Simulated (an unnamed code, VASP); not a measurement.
What r²SCAN cost for Sn

The system is a crystal of composition Sn. A relaxation of cell and atoms at the r²SCAN level (2 atoms, 6×6×6 k mesh) needed 20 min in VASP, with 1 MPI rank on an Intel Xeon 6975P-C (Granite Rapids).

Starting cell: 2 atoms, space group Fmmm, edges of 6.402, 6.093 and 3.212 Å, angles of 80.5°, 69.8° and 29.7°, 27.83 Å³ per atom. Relaxation of cell and atoms, computed with VASP 6.6.1. Settings: plane waves to 600 eV with PAW (Sn_d); a 6×6×6 k mesh; no spin polarisation. r²SCAN took 20 min with 1 MPI rank on an Intel Xeon 6975P-C (Granite Rapids). Result: relaxed volume 27.72 Å³/atom, no gap.

The time of r²SCAN includes a first step with PBE, which took 30 s. A busy host probably lengthened the run of r²SCAN.

Starting cell: 3 atoms, space group Fmmm, edges of 5.582, 5.547 and 3.941 Å, angles of 69.7°, 68.8° and 41.5°, 24.93 Å³ per atom. Relaxation of cell and atoms, computed with the unnamed code. Settings: plane waves to 420 eV with PAW; a 6×6×6 k mesh; no spin polarisation; PBE. Result: relaxed volume 33.32 Å³/atom, no gap.

Each step of the r²SCAN run was launched with:
    mpirun -np 1 vasp_std > vasp.out

Times are wall-clock times, each measured once on a host shared with other jobs, which makes it rough. The unnamed code was a development build of December 2026. Results belong to these settings; their convergence is not shown here.
